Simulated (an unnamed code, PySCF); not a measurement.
# Timings for C5H9F: r²SCAN and more

C5H9F (SMILES FCC1CCC1) has 15 atoms, and is taken here as neutral and with spin multiplicity 1. An NMR calculation at the B3LYP/pcSseg-1 level (147 basis functions) finished in PySCF.

Neighbour distances: C–F 1.38 Å, C–C 1.52 to 1.54 Å, C–H 1.09 to 1.10 Å. Single points, computed with the unnamed code. Each one ran with 2 threads of an Intel Xeon at 2.5 GHz (Skylake/Cascade Lake).
- r²SCAN-D4 (def2-SVP, 129 functions; no search from other starts): 4.8 s; energy −295.36918 hartree
- HF (STO-3G, 39 functions): 1.0 s; energy −290.30051 hartree

No ratio is drawn from the two times, since the runs differ in settings.

Neighbour distances: C–F 1.38 Å, C–C 1.52 to 1.54 Å, C–H 1.09 to 1.10 Å. NMR calculation with field gradients, computed with PySCF 2.14.0 (with in-house routines). Settings: pcSseg-1 (147 functions); density fitting; continuum solvent, chloroform; B3LYP. Result: mean C shielding 141.9 ppm, mean H shielding 29.12 ppm, HOMO–LUMO gap 9.39 eV.

The r²SCAN-D4/def2-SVP run was launched with `dft run input.yaml --threads 2 --pin off --max-ram 4350MiB --events-out events.jsonl --progress --plain --runs-dir runs`.

Each time is the wall time of a single run on a shared host, where other jobs can slow it. The unnamed code was a development build of December 2026, and later builds may differ in speed. Unless noted, its times include a search for a lower state from other starts. Results belong to these settings; their convergence is not shown here.
